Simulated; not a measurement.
# Timings for LaRuSi2: PBE and r²SCAN

The system is a crystal of composition LaRuSi2. A relaxation of cell and atoms at the r²SCAN level (8 atoms, 8×8×4 k mesh) finished in 58 s, on 8 threads of an Arm Neoverse V2.

Starting cell: 8 atoms, space group P2_1/m, edges of 4.554, 4.137 and 8.414 Å, angles of 90°, 102.8° and 90°, 19.33 Å³ per atom. Relaxations of cell and atoms, computed with an electronic-structure code. Settings: an 8×8×4 k mesh; no spin polarisation.

| Method | Basis | Relaxed volume (Å³/atom) | Gap (eV) | Wall time | Hardware | Notes |
| --- | --- | --- | --- | --- | --- | --- |
| PBE | PAW, 420 eV | 19.26 | none | 66 s | 8 threads, Arm Neoverse V1 | also fields on a grid |
| r²SCAN | PAW, 500 eV | 19.14 | none | 58 s | 8 threads, Arm Neoverse V2 |  |

No cost ratio is given, since the runs differ in hardware and settings.

The r²SCAN run was launched with `dft run input.yaml --threads 8 --pin off --max-ram 14336MiB --backend cpu --events-out ev --progress --plain --runs-dir out`.

Each time is the wall time of a single run on a host shared with other jobs, which makes it rough. The program was a development build of December 2026, and later builds may differ in speed. Results belong to these settings; their convergence is not shown here.
